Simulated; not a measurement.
# How long does CCSD(T) take for SiNH3Te?

SiNH3Te has 6 atoms, and is taken here as neutral and with spin multiplicity 1. A run at the CCSD(T)/def2-TZVPP level (165 basis functions) finished in 50 s, on 2 threads of an Arm Neoverse V2. Every run below took under a minute.

Neighbour distances: N–Te 1.97 Å, Si–N 1.59 Å, Te–H 1.68 Å, Si–H 1.48 to 1.49 Å. Single points, run with an electronic-structure code. Settings: def2-TZVPP (165 functions); core potential. Each one ran with 2 threads of an Arm Neoverse V2.
- PBE-D4: 1.9 s; energy −613.83653 hartree
- r²SCAN-D4: 3.2 s; energy −614.09911 hartree
- B3LYP-D4: 2.6 s; energy −614.17427 hartree
- PBE0-D4: 2.6 s; energy −613.87525 hartree, HOMO–LUMO gap 3.93 eV
- ωB97M-V: 8.0 s; energy −613.97615 hartree
- CCSD(T) (10 frozen orbitals): 50 s; energy −612.91714 hartree, correlation energy −0.81615 hartree

On like hardware and at like settings, r²SCAN-D4 took about 1.7 times as long as PBE-D4, ωB97M-V about 4.3 times and CCSD(T) about 27 times.

The CCSD(T) run was launched with `dft run in.yaml --threads 2 --pin off --events-out ev --progress --plain --max-ram 4352MiB`.

Times are wall-clock times, each measured once on a shared host, where other jobs can slow it. The program was a development build of December 2026, and later builds may differ in speed. Unless noted, its times include a search for a lower state from other starts. The results hold for the settings shown, and need not be converged.
